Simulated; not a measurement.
# The cost of calculations on C2H6AlLiO

C2H6AlLiO has 11 atoms, and is taken here as neutral and with spin multiplicity 1. A run at the CCSD(T)/def2-SVP level (99 basis functions) needed 6.6 s, on 2 threads of an Arm Neoverse V1.

Neighbour distances include: Al–O 1.87 Å, Al–C 2.07 Å, Li–Al 2.69 Å, C–C 1.35 Å. Single points, run with an electronic-structure code. Hardware for each run: 2 threads of an Arm Neoverse V1.

| Method | Basis | Energy (hartree) | Correlation energy (hartree) | Wall time | Notes |
| --- | --- | --- | --- | --- | --- |
| MP2 | def2-TZVPP (238 functions) | −404.31810 | −0.71087 | 6.3 s | 8 frozen orbitals |
| CCSD(T) | def2-SVP (99 functions) | −403.94599 | −0.60803 | 6.6 s | 8 frozen orbitals |

No cost ratio is given, since the runs differ in settings.

Another geometry was used too. Neighbour distances include: Al–O 1.79 Å, Al–C 2.08 Å, Li–Al 2.66 Å, C–C 1.34 Å. Single point, computed with an electronic-structure code. Settings: def2-SVP (99 functions); no search from other starts. r²SCAN-D4 took 2.0 s on 2 threads of an Arm Neoverse V1. Result: energy −404.74330 hartree.

The CCSD(T)/def2-SVP run was launched with `dft run input.yaml --threads 2 --pin off --max-ram 4350MiB --events-out events.jsonl --progress --plain --runs-dir runs`.

Times are wall-clock times, each measured once on a shared host, where other jobs can slow it. The times of the program are those of a development build of December 2026. Unless noted, its times include a search for a lower state from other starts. Results belong to these settings; their convergence is not shown here.
